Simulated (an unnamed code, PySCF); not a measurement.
# The cost of calculations on C3H12OSi2

C3H12OSi2 (SMILES C[SiH2]CCO[SiH3]) has 18 atoms, and is taken here as neutral and with spin multiplicity 1. An NMR calculation at the PBE0/pcSseg-1 level (176 basis functions) finished in 52 s in PySCF, on 1 thread of an Arm Neoverse V1.

Neighbour distances include: Si–O 1.62 Å, Si–C 1.90 to 1.91 Å, C–O 1.40 Å, C–C 1.52 Å. NMR calculation with field gradients and fields on a grid, run with PySCF 2.14.0 (with in-house routines). Settings: pcSseg-1 (176 functions); density fitting. PBE0 took 52 s on 1 thread of an Arm Neoverse V1. Result: mean C shielding 160.3 ppm, mean H shielding 28.93 ppm, HOMO–LUMO gap 8.41 eV.

Neighbour distances at the start include: Si–O 1.65 Å, Si–C 1.88 Å, C–O 1.45 Å, C–C 1.62 Å. Geometry optimisation, computed with the unnamed code. Settings: STO-3G (50 functions); no search from other starts; PBE-D4. Result: energy −766.04487 hartree, dipole 0.93 D.

Each time is the wall time of a single run on a host shared with other jobs, which makes it rough. The unnamed code was a development build of December 2026. Results belong to these settings; their convergence is not shown here.
